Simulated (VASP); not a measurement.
# C at 3 levels of theory: results, times and hardware

The system is a crystal of composition C. A relaxation of cell and atoms at the r²SCAN level (1 atom, 10×10×10 k mesh) needed 8.2 min in VASP, with 1 MPI rank on an AMD EPYC 9R45 (Zen 5). Every run below took under ten minutes.

Starting cell: 1 atom, space group I4/mmm, edges of 2.557 Å, angles of 122.4°, 122.4° and 85.8°, 11.35 Å³ per atom. Relaxations of cell and atoms, run with VASP 6.6.1. Settings: plane waves to 600 eV with PAW (C); a 10×10×10 k mesh; no spin polarisation.

| Method | Relaxed volume (Å³/atom) | Gap (eV) | Wall time | Hardware |
| --- | --- | --- | --- | --- |
| PBE | 7.48 | none | 54 s | 1 MPI rank, Intel Xeon Platinum 8488C (Sapphire Rapids) |
| PBEsol | 7.26 | none | 68 s | 1 MPI rank, Intel Xeon 6975P-C (Granite Rapids) |
| r²SCAN | 7.42 | none | 8.2 min | 1 MPI rank, AMD EPYC 9R45 (Zen 5) |

No ratio to PBE is drawn for r²SCAN, since the runs differ in hardware. The cell relaxes to 7.42 Å³ per atom with r²SCAN, against 7.48 with PBE. The time of r²SCAN includes a first step with PBE, which took 3.8 s.

Each step of the r²SCAN run was launched with `mpirun -np 1 vasp_std > vasp.out`.

Times are wall-clock times, each measured once on a shared host, where other jobs can slow it. Results belong to these settings; their convergence is not shown here.
